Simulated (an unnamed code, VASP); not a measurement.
# LiTiCl5 at 2 levels of theory: results, times and hardware

The system is a crystal of composition LiTiCl5. A relaxation of cell and atoms at the r²SCAN+rVV10 level (7 atoms, 6×6×4 k mesh) finished in 38 s in the unnamed code, on 4 threads of an Arm Neoverse V1.

Starting cell: 7 atoms, space group P4/mmm, edges of 4.395, 4.395 and 6.645 Å, angles of 90°, 18.33 Å³ per atom. Relaxation of cell and atoms, run with the unnamed code. Settings: plane waves to 500 eV with PAW; a 6×6×4 k mesh; no spin polarisation. r²SCAN+rVV10 took 38 s on 4 threads of an Arm Neoverse V1. Result: relaxed volume 18.82 Å³/atom, no gap.

The cell is the same as at the start above. Single point with forces and stress, computed with VASP 6.6.1. Settings: plane waves to 750 eV with PAW (Cl, Li_sv, Ti_sv); a 4×4×4 k mesh; no spin polarisation; PBEsol with 1 MPI rank on an Intel Xeon. Result: no gap, pressure 0.0 GPa, largest force 0.006 eV/Å.

The r²SCAN+rVV10 run was launched with `dft run input.yaml --threads 4 --pin off --max-ram 4608MiB --backend cpu --events-out ev --progress --plain --runs-dir out`.

Each time is the wall time of a single run on a shared host, where other jobs can slow it. The times of the unnamed code are those of a development build of December 2026. The results hold for the settings shown, and need not be converged.
